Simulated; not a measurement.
How long does CCSD(T) take for Si2H2OClF?

Si2H2OClF (SMILES F[SiH2][O+]=[Si]Cl) has 7 atoms, and is taken here with a charge of +1 and with spin multiplicity 2. A run at the CCSD(T)/def2-SVP level (92 basis functions) needed 14 s, on 2 threads of an Intel Xeon Platinum 8259CL (Cascade Lake). Every run below took under a minute.

Neighbour distances: Si–Cl 2.01 Å, Si–F 1.60 Å, Si–O 1.57 to 1.75 Å, Si–H 1.47 Å. Single points, run with an electronic-structure code. Settings: unrestricted. Hardware for each run: 2 threads of an Intel Xeon Platinum 8259CL (Cascade Lake).

Method   Basis                       Energy (hartree)  Correlation energy (hartree)  Wall time  Notes
PBE0     def2-TZVPD (230 functions)  −1214.84088       –                             14 s       also forces
MP2      def2-TZVPP (216 functions)  −1213.69225       −0.85411                      11 s       17 frozen orbitals
CCSD(T)  def2-SVP (92 functions)     −1212.93211       −0.70038                      14 s       17 frozen orbitals

No ratio to PBE0/def2-TZVPD is drawn for MP2/def2-TZVPP or CCSD(T)/def2-SVP, since the runs differ in settings.

Another geometry was used too. Neighbour distances: Si–Cl 1.95 Å, Si–F 1.59 Å, Si–O 1.55 to 1.74 Å, Si–H 1.44 Å. Single point, run with an electronic-structure code. Settings: def2-SVP (92 functions); unrestricted; no search from other starts. r²SCAN-D4 took 2.3 s on 2 threads of an Intel Xeon Platinum 8259CL (Cascade Lake). Result: energy −1214.65616 hartree.

The CCSD(T)/def2-SVP run was launched with:
    dft run input.yaml --threads 2 --pin off --max-ram 4350MiB --events-out events.jsonl --progress --plain --runs-dir runs

Each time is the wall time of a single run on a shared host, where other jobs can slow it. The times of the program are those of a development build of December 2026. Unless noted, its times include a search for a lower state from other starts. Results belong to these settings; their convergence is not shown here.
